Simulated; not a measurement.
What PBE and PBE0 cost for C28H24N6S6Si2

C28H24N6S6Si2 has 66 atoms, and is taken here with a charge of −1 and with spin multiplicity 2. A run at the PBE0-D4/def2-SVP level (740 basis functions) took 17 s, on one NVIDIA H100 GPU and 4 threads of an AMD EPYC 7R13 (Zen 3).

Neighbour distances include: C–S 1.74 to 1.78 Å, Si–C 1.85 to 1.89 Å, C–N 1.32 to 1.35 Å, C–C 1.24 to 1.44 Å. Single points, run with an electronic-structure code. Settings: density fitting. Each one ran with one NVIDIA H100 GPU and 4 threads of an AMD EPYC 7R13 (Zen 3).

Method   Basis                     Energy (hartree)  Wall time  Notes
PBE-D4   def2-SVP (740 functions)  −4373.29710       11 s       unrestricted; no search from other starts; started from an earlier run
RPBE     6-31G (458 functions)     −4377.24383       40 s       restricted open-shell
PBE0-D4  def2-SVP (740 functions)  −4373.58505       17 s       unrestricted; no search from other starts

No ratio to PBE-D4/def2-SVP is drawn for PBE0-D4/def2-SVP, since the runs differ in settings.

The PBE0-D4/def2-SVP run was launched with:
    dft run in.yaml --threads 4 --pin off --events-out ev --progress --plain --max-ram 66560MiB --backend cuda --devices 0, --max-vram 37GiB

Each time is the wall time of a single run on a host shared with other jobs, which makes it rough. Other jobs may have used the GPU too. The program was a development build of December 2026, and later builds may differ in speed. Unless noted, its times include a search for a lower state from other starts. Results belong to these settings; their convergence is not shown here.
